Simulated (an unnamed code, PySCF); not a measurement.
# The cost of calculations on C2H11B3NP

C2H11B3NP (SMILES BPBNB(C)C) has 18 atoms, and is taken here as neutral and with spin multiplicity 1. A run at the CCSD(T)/def2-SVP level (157 basis functions) needed 11 s in the unnamed code, on 4 threads of an Intel Xeon 6975P-C (Granite Rapids).

Neighbour distances include: B–P 1.81 to 1.87 Å, B–N 1.42 to 1.44 Å, B–C 1.58 Å, P–H 1.41 Å. Single points, computed with the unnamed code. Each run used 4 threads of an Intel Xeon 6975P-C (Granite Rapids).
- MP2 (def2-TZVPP, 382 functions; 11 frozen orbitals): 6.0 s; energy −552.57384 hartree, correlation energy −1.02175 hartree
- CCSD(T) (def2-SVP, 157 functions; 11 frozen orbitals): 11 s; energy −552.15509 hartree, correlation energy −0.94715 hartree

No ratio is drawn from the two times, since the runs differ in settings.

Another geometry was used too. Neighbour distances include: B–P 1.80 to 1.86 Å, B–N 1.41 to 1.42 Å, B–C 1.58 to 1.59 Å, P–H 1.38 Å. NMR calculation with field gradients, computed with PySCF 2.14.0 (with in-house routines). Settings: pcSseg-1 (181 functions); density fitting; PBE0. Result: mean C shielding 178.7 ppm, mean H shielding 28.32 ppm, HOMO–LUMO gap 5.57 eV.

Another geometry was used too. Neighbour distances include: B–P 1.80 to 1.85 Å, B–N 1.42 Å, B–C 1.58 to 1.59 Å, P–H 1.37 Å. Single point, computed with the unnamed code. Settings: def2-SVP (157 functions); no search from other starts. r²SCAN-D4 took 1.0 s on 4 threads of an Intel Xeon 6975P-C (Granite Rapids). Result: energy −553.14078 hartree.

The CCSD(T)/def2-SVP run was launched with `dft run input.yaml --threads 4 --pin off --max-ram 7830MiB --events-out events.jsonl --progress --plain --runs-dir runs`.

Times are wall-clock times, each measured once on a shared host, where other jobs can slow it. The unnamed code was a development build of December 2026, and later builds may differ in speed. Unless noted, its times include a search for a lower state from other starts. The results hold for the settings shown, and need not be converged.
